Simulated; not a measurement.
# What PBE and r²SCAN cost for CaCrO4

The system is a crystal of composition CaCrO4. A relaxation of cell and atoms at the r²SCAN level (12 atoms, 6×6×6 k mesh) took 2.6 min, on 1 thread of an Arm Neoverse V1. Every run below took under five minutes.

Starting cell: 12 atoms, space group I4_1/amd, edges of 6.006 Å, angles of 105.8°, 105.8° and 117°, 13.71 Å³ per atom. Relaxations of cell and atoms, run with an electronic-structure code. Settings: a 6×6×6 k mesh; no spin polarisation. Each one ran with 1 thread of an Arm Neoverse V1.

| Method | Basis | Relaxed volume (Å³/atom) | Gap (eV) | Wall time |
| --- | --- | --- | --- | --- |
| PBE | PAW, 420 eV | 14.12 | 2.29 | 1.9 min |
| r²SCAN | PAW, 500 eV | 13.63 | 2.60 | 2.6 min |

No ratio is drawn from the two times, since the runs differ in settings.

The r²SCAN run was launched with `dft run input.yaml --threads 1 --pin off --max-ram 2560MiB --backend cpu --events-out ev --progress --plain --runs-dir out`.

Times are wall-clock times, each measured once on a shared host, where other jobs can slow it. The times of the program are those of a development build of December 2026. Gaps are read on the k mesh, which can miss the band edges. The results hold for the settings shown, and need not be converged.
